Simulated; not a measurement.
# The cost of calculations on C2H7B5

C2H7B5 has 14 atoms, and is taken here with a charge of −2 and with spin multiplicity 1. A run at the CCSD(T)/def2-SVPD level (196 basis functions) needed 75 s, on 4 threads of an Arm Neoverse V1, building on an earlier run.

Neighbour distances include: C–C 1.37 Å, B–C 1.55 Å, B–B 1.67 to 1.84 Å, C–H 1.10 to 1.11 Å. Single points, computed with an electronic-structure code. Settings: no search from other starts. Each one ran with 4 threads of an Arm Neoverse V1.

| Method | Basis | Energy (hartree) | Correlation energy (hartree) | HOMO–LUMO gap (eV) | Wall time | Notes |
| --- | --- | --- | --- | --- | --- | --- |
| PBE-D4 | def2-TZVPD (322 functions) | −204.32870 | – | 1.25 | 6.0 s | started from an earlier run; also forces |
| r²SCAN-D4 | def2-TZVPD (322 functions) | −204.49708 | – | 1.82 | 8.5 s | started from an earlier run |
| HF | STO-3G (42 functions) | −200.23481 | – | 11.21 | 0.15 s |  |
| CAM-B3LYP-D4 | def2-TZVPD (322 functions) | −204.47496 | – | 3.82 | 8.0 s | started from an earlier run |
| LC-ωPBE | def2-TZVPD (322 functions) | −204.44790 | – | 5.53 | 7.0 s | started from an earlier run |
| PBE0-D4 | def2-TZVPD (322 functions) | −204.36064 | – | 2.38 | 6.5 s | started from an earlier run |
| PBE-QIDH | def2-TZVPD (322 functions) | −204.30037 | – | – | 14 s | 7 frozen orbitals; started from an earlier run |
| MP2 | def2-TZVPD (322 functions) | −203.98022 | −0.91884 | – | 8.0 s | 7 frozen orbitals; started from an earlier run |
| CCSD(T) | def2-SVPD (196 functions) | −203.75593 | −0.90086 | – | 75 s | 7 frozen orbitals; started from an earlier run |

No ratio to PBE-D4/def2-TZVPD is drawn for the higher levels, since the runs differ in settings. The highest filled level lies above zero in at least one run, where the extra charge is then held only by the finite basis.

The CCSD(T)/def2-SVPD run was launched with `dft run in.yaml --threads 4 --pin off --events-out ev --progress --plain --max-ram 4787MiB`.

Each time is the wall time of a single run on a host shared with other jobs, which makes it rough. The times of the program are those of a development build of December 2026. Results belong to these settings; their convergence is not shown here.
